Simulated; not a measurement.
# How long does CCSD(T) take for C7H5F?

C7H5F (SMILES C#CC1=C(F)C=CC1) has 13 atoms, and is taken here as neutral and with spin multiplicity 1. A run at the CCSD(T)/def2-SVP level (137 basis functions) took 65 s, on 2 threads of an Intel Xeon at 2.5 GHz (Skylake/Cascade Lake). Every run below took under five minutes.

Neighbour distances: C–F 1.33 Å, C–C 1.22 to 1.52 Å, C–H 1.07 to 1.11 Å. Single points, computed with an electronic-structure code. Each one ran with 2 threads of an Intel Xeon at 2.5 GHz (Skylake/Cascade Lake).
- MP2 (def2-TZVPP, 318 functions; 8 frozen orbitals): 39 s; energy −368.79222 hartree, correlation energy −1.33304 hartree
- CCSD(T) (def2-SVP, 137 functions; 8 frozen orbitals): 65 s; energy −368.20987 hartree, correlation energy −1.17084 hartree

No cost ratio is given, since the runs differ in settings.

Another geometry was used too. Neighbour distances: C–F 1.34 Å, C–C 1.20 to 1.50 Å, C–H 1.05 to 1.09 Å. Single point, computed with an electronic-structure code. Settings: def2-SVP (137 functions); no search from other starts. r²SCAN-D4 took 4.5 s on 2 threads of an Intel Xeon at 2.5 GHz (Skylake/Cascade Lake). Result: energy −369.01066 hartree, HOMO–LUMO gap 3.39 eV.

The CCSD(T)/def2-SVP run was launched with `dft run input.yaml --threads 2 --pin off --max-ram 5220MiB --events-out events.jsonl --progress --plain --runs-dir runs`.

Each time is the wall time of a single run on a host shared with other jobs, which makes it rough. The program was a development build of December 2026, and later builds may differ in speed. Unless noted, its times include a search for a lower state from other starts. Results belong to these settings; their convergence is not shown here.
